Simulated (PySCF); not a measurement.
# What OLYP and PBE0 cost for C3H11B2N

C3H11B2N (SMILES BN(B)CCC) has 17 atoms, and is taken here as neutral and with spin multiplicity 1. A TDDFT calculation at the PBE0/def2-SVPD level (208 basis functions) finished in 26 s in PySCF, on 1 thread of an Arm Neoverse V2. Every run below took under a minute.

Neighbour distances include: C–N 1.46 Å, B–N 1.41 Å, C–C 1.52 to 1.53 Å, C–H 1.09 Å. TDDFT calculations with polarisability, computed with PySCF 2.14.0 (with in-house routines). Settings: density fitting. Each one ran with 1 thread of an Arm Neoverse V2.
- OLYP (6-31G, 76 functions; 3 singlets): 9.0 s; lowest singlet excitation 5.77 eV, HOMO–LUMO gap 5.31 eV
- PBE0 (def2-SVPD, 208 functions; 6 singlets and 2 triplets): 26 s; lowest singlet excitation 6.05 eV, HOMO–LUMO gap 7.30 eV

No ratio is drawn from the two times, since the runs differ in settings.

Each time is the wall time of a single run on a host shared with other jobs, which makes it rough. The results hold for the settings shown, and need not be converged.
